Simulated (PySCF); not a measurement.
# The cost of calculations on NdNH3Cl3

NdNH3Cl3 has 8 atoms, and is taken here as neutral and with spin multiplicity 1. A run at the B3LYP level (116 basis functions) needed 26 s in PySCF, on 2 threads of an Intel Xeon Platinum 8488C (Sapphire Rapids), building on an earlier run. Every run below took under a minute.

Neighbour distances: Nd–Cl 2.57 Å, Nd–N 2.56 Å, N–H 1.03 Å. Single points with forces, run with PySCF 2.14.0. Settings: Nd lcecp-1-SVP with ECP49, Cl def2-SVP, N def2-SVP, H def2-SVP (116 functions); density fitting; 3 f electrons in the core, outside the multiplicity; started from an earlier run. Hardware for each run: 2 threads of an Intel Xeon Platinum 8488C (Sapphire Rapids).
- BP86: 16 s; energy −1471.11601 hartree, HOMO–LUMO gap 5.12 eV, dipole 4.97 D
- M06-L: 47 s; energy −1470.93633 hartree, HOMO–LUMO gap 5.70 eV, dipole 4.83 D
- B3LYP: 26 s; energy −1470.98069 hartree, HOMO–LUMO gap 6.50 eV, dipole 4.95 D
- ωB97X: 24 s; energy −1470.91146 hartree, HOMO–LUMO gap 11.21 eV, dipole 4.97 D

No ratio to BP86 is drawn for M06-L, B3LYP or ωB97X, because of a start from an earlier run.

The B3LYP run was launched with `OMP_NUM_THREADS=2 python run.py`.

Each time is the wall time of a single run on a shared host, where other jobs can slow it. The results hold for the settings shown, and need not be converged.
